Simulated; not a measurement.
# What PBE and CCSD(T) cost for MgBr

MgBr has 2 atoms, and is taken here with a charge of +1 and with spin multiplicity 1. A run at the CCSD(T)/aug-cc-pVTZ level (109 basis functions) took 20 s, on 1 thread of an Arm Neoverse V1. Every run below took under five minutes.

Neighbour distances: Mg–Br 2.37 Å. Single points, run with an electronic-structure code. Each one ran with 1 thread of an Arm Neoverse V1.

| Method | Basis | Energy (hartree) | Correlation energy (hartree) | Wall time | Notes |
| --- | --- | --- | --- | --- | --- |
| PBE | STO-3G (27 functions) | −2742.85265 | – | 1.1 s |  |
| revPBE | STO-3G (27 functions) | −2743.14884 | – | 1.1 s |  |
| r²SCAN | STO-3G (27 functions) | −2743.48653 | – | 3.0 s |  |
| HF | STO-3G (27 functions) | −2741.68133 | – | 0.18 s |  |
| B3LYP | STO-3G (27 functions) | −2743.41667 | – | 1.3 s |  |
| HSE06 | STO-3G (27 functions) | −2743.10283 | – | 1.6 s |  |
| ωB97M-V | STO-3G (27 functions) | −2743.55115 | – | 17 s |  |
| B2PLYP | STO-3G (27 functions) | −2742.99977 | – | 1.6 s | 10 frozen orbitals |
| MP2 | STO-3G (27 functions) | −2741.71483 | −0.03350 | 0.20 s | 10 frozen orbitals |
| RPA@PBE | STO-3G (27 functions) | −2741.75056 | −0.08408 | 1.6 s | 10 frozen orbitals |
| CCSD(T) | STO-3G (27 functions) | −2741.72227 | −0.04094 | 0.34 s | 10 frozen orbitals |
| CCSD(T) | aug-cc-pVTZ (109 functions) | −2772.16241 | −0.28943 | 20 s | 10 frozen orbitals |
| CCSDT | STO-3G (27 functions) | −2741.72239 | −0.04106 | 1.2 s | 10 frozen orbitals |
| CCSDT(Q) | STO-3G (27 functions) | −2741.72245 | −0.04112 | 1.5 s | 10 frozen orbitals |
| CCSDTQ | STO-3G (27 functions) | −2741.72241 | −0.04108 | 71 s | 10 frozen orbitals |
| full CI | STO-3G (27 functions) | −2741.72240 | – | 6.3 s | 10 frozen orbitals |

On like hardware and at like settings, B2PLYP/STO-3G took about 1.5 times as long as PBE/STO-3G, RPA@PBE/STO-3G about 1.5 times and full CI/STO-3G about 5.9 times. No ratio to PBE/STO-3G is drawn for some of the others, because of different settings or a very short run. CCSDTQ/STO-3G lies 0.14 millihartree below CCSD(T)/STO-3G.

The CCSD(T)/aug-cc-pVTZ run was launched with `dft run in.yaml --threads 1 --pin off --max-ram 2610MiB --events-out events.jsonl --progress --plain --runs-dir runs`.

Times are wall-clock times, each measured once on a host shared with other jobs, which makes it rough. The times of the program are those of a development build of December 2026. Unless noted, its times include a search for a lower state from other starts. Results belong to these settings; their convergence is not shown here.
